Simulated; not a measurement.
# How long does HSE06 take for C127P?

The system is a supercell of composition C127P with a charge of −1 per cell. A run at the HSE06 level (128 atoms, 1×1×1 shifted k mesh) finished in 16 s, on one NVIDIA GB200 GPU and 8 threads of an Arm Neoverse V2. Every run below took under a minute.

Cell: 128 atoms, edges of 10.052 Å, angles of 60°, 5.61 Å³ per atom. Single point with forces, populations and analysis of states, computed with an electronic-structure code. Settings: plane waves to 420 eV with PAW; a 1×1×1 shifted k mesh; no spin polarisation; symmetry off. HSE06 took 16 s on one NVIDIA GB200 GPU and 8 threads of an Arm Neoverse V2. Result: largest force 0.547 eV/Å.

At one k point in this cell, the results of HSE06 may be off. The forces show that the atoms are well away from equilibrium.

Starting cell: 128 atoms, edges of 10.052 Å, angles of 60°, 5.61 Å³ per atom. Its atoms' positions may differ from those above. Relaxation of the atoms, computed with an electronic-structure code. Further output: populations. Settings: plane waves to 420 eV with PAW; a 1×1×1 shifted k mesh; no spin polarisation; symmetry off. PBEsol took 9.1 s on one NVIDIA GB200 GPU and 8 threads of an Arm Neoverse V2. Result: gap 0.17 eV.

The HSE06 run was launched with `dft run in.yaml --threads 8 --pin off --max-ram 118750MiB --runs-dir r --events-out ev --progress --plain --backend cuda --devices 0, --max-vram 170GiB`.

Times are wall-clock times, each measured once on a shared host, where other jobs can slow it. Other jobs may have used the GPU too. The times of the program are those of a development build of December 2026. Gaps lie between the cell's highest filled and lowest empty level on the k mesh. The 1×1×1 mesh is coarse, and a denser one would cost more. The results hold for the settings shown, and need not be converged.
